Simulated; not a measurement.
# How long does CCSD(T) take for CH4SeSi?

CH4SeSi (SMILES [SiH3]C=[Se]) has 7 atoms, and is taken here as neutral and with spin multiplicity 1. A run at the CCSD(T)/def2-TZVPP level (177 basis functions) finished in 65 s, on 2 threads of an Intel Xeon at 2.7 GHz.

Neighbour distances: C–Se 1.75 Å, Si–C 1.87 Å, Si–H 1.48 to 1.49 Å, C–H 1.09 Å. Single points, run with an electronic-structure code. Each one ran with 2 threads of an Intel Xeon at 2.7 GHz.

| Method | Basis | Energy (hartree) | Correlation energy (hartree) | HOMO–LUMO gap (eV) | Dipole (D) | Wall time | Notes |
| --- | --- | --- | --- | --- | --- | --- | --- |
| LDA | def2-TZVPP (177 functions) | −2726.56155 | – | 1.20 | – | 2.4 s |  |
| revPBE-D4 | def2-TZVPP (177 functions) | −2731.28357 | – | 1.29 | – | 3.6 s |  |
| B97M-V | def2-TZVPP (177 functions) | −2731.02396 | – | 1.76 | – | 9.5 s |  |
| r²SCAN-D4 | def2-TZVPP (177 functions) | −2731.47235 | – | 1.52 | 1.40 | 6.0 s | also forces |
| HSE06-D4 | def2-TZVPP (177 functions) | −2731.07473 | – | 2.49 | – | 5.0 s |  |
| PBE0-D4 | def2-TZVPP (177 functions) | −2731.08104 | – | 3.26 | – | 4.5 s |  |
| ωB97X-V | def2-TZVPP (177 functions) | −2731.25474 | – | 7.72 | – | 12 s |  |
| B2PLYP | def2-TZVPP (177 functions) | −2731.00137 | – | – | – | 8.0 s | 15 frozen orbitals |
| MP2 | def2-QZVPP (336 functions) | −2729.89328 | −0.87980 | – | – | 26 s | 15 frozen orbitals |
| RPA@PBE | def2-TZVPP (177 functions) | −2729.83772 | −0.92928 | – | – | 9.0 s | 15 frozen orbitals |
| CCSD(T) | def2-TZVPP (177 functions) | −2729.56987 | −0.61464 | – | – | 65 s | 15 frozen orbitals |

At the same numerical settings on the same kind of machine, B2PLYP/def2-TZVPP took about 3.3 times as long as LDA/def2-TZVPP, RPA@PBE/def2-TZVPP about 3.7 times and CCSD(T)/def2-TZVPP about 27 times. No ratio to LDA/def2-TZVPP is drawn for r²SCAN-D4/def2-TZVPP or MP2/def2-QZVPP, since the runs differ in settings.

The CCSD(T)/def2-TZVPP run was launched with `dft run in.yaml --threads 2 --pin off --events-out ev --progress --plain --max-ram 4352MiB`.

Times are wall-clock times, each measured once on a shared host, where other jobs can slow it. The times of the program are those of a development build of December 2026. Unless noted, its times include a search for a lower state from other starts. The results hold for the settings shown, and need not be converged.
